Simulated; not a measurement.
# Zr5Ir3: results and run times by method

The system is a crystal of composition Zr5Ir3. A relaxation of cell and atoms at the r²SCAN level (16 atoms, 6×6×6 k mesh) needed 4.9 min, on 4 threads of an Intel Xeon at 2.5 GHz (Skylake/Cascade Lake).

Starting cell: 16 atoms, space group P6_3/mcm, edges of 8.043, 8.043 and 5.521 Å, angles of 90°, 90° and 120°, 19.33 Å³ per atom. Relaxations of cell and atoms, run with an electronic-structure code. Settings: no spin polarisation.
- PBE (plane waves to 420 eV with PAW; 6×6×8 mesh): 12 min on 1 thread of an AMD EPYC 7R43 (Zen 3); relaxed volume 19.48 Å³/atom, no gap
- r²SCAN (plane waves to 500 eV with PAW; 6×6×6 mesh): 4.9 min on 4 threads of an Intel Xeon at 2.5 GHz (Skylake/Cascade Lake); relaxed volume 19.30 Å³/atom, no gap

No ratio is drawn from the two times, since the runs differ in hardware and settings.

The r²SCAN run was launched with `dft run input.yaml --threads 4 --pin off --max-ram 8192MiB --backend cpu --events-out ev --progress --plain --runs-dir out`.

Each time is the wall time of a single run on a host shared with other jobs, which makes it rough. The program was a development build of December 2026, and later builds may differ in speed. The results hold for the settings shown, and need not be converged.
